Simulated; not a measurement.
# What HF and r²SCAN cost for C4H4Cl2

C4H4Cl2 (SMILES ClCC1=CC1Cl) has 10 atoms, and is taken here as neutral and with spin multiplicity 1. A run at the r²SCAN-D4/def2-SVP level (112 basis functions) finished in 1.8 s, on 2 threads of an Intel Xeon at 2.7 GHz. Every run below took under ten seconds.

Neighbour distances: C–Cl 1.79 Å, C–C 1.31 to 1.49 Å, C–H 1.06 to 1.09 Å. Single points, computed with an electronic-structure code. Hardware for each run: 2 threads of an Intel Xeon at 2.7 GHz.

| Method | Basis | Energy (hartree) | Wall time | Notes |
| --- | --- | --- | --- | --- |
| r²SCAN-D4 | def2-SVP (112 functions) | −1074.59081 | 1.8 s | no search from other starts |
| HF | STO-3G (42 functions) | −1060.99497 | 0.28 s |  |

No cost ratio is given, since the runs differ in settings.

The r²SCAN-D4/def2-SVP run was launched with `dft run input.yaml --threads 2 --pin off --max-ram 4350MiB --events-out events.jsonl --progress --plain --runs-dir runs`.

Times are wall-clock times, each measured once on a shared host, where other jobs can slow it. The times of the program are those of a development build of December 2026. Unless noted, its times include a search for a lower state from other starts. Results belong to these settings; their convergence is not shown here.
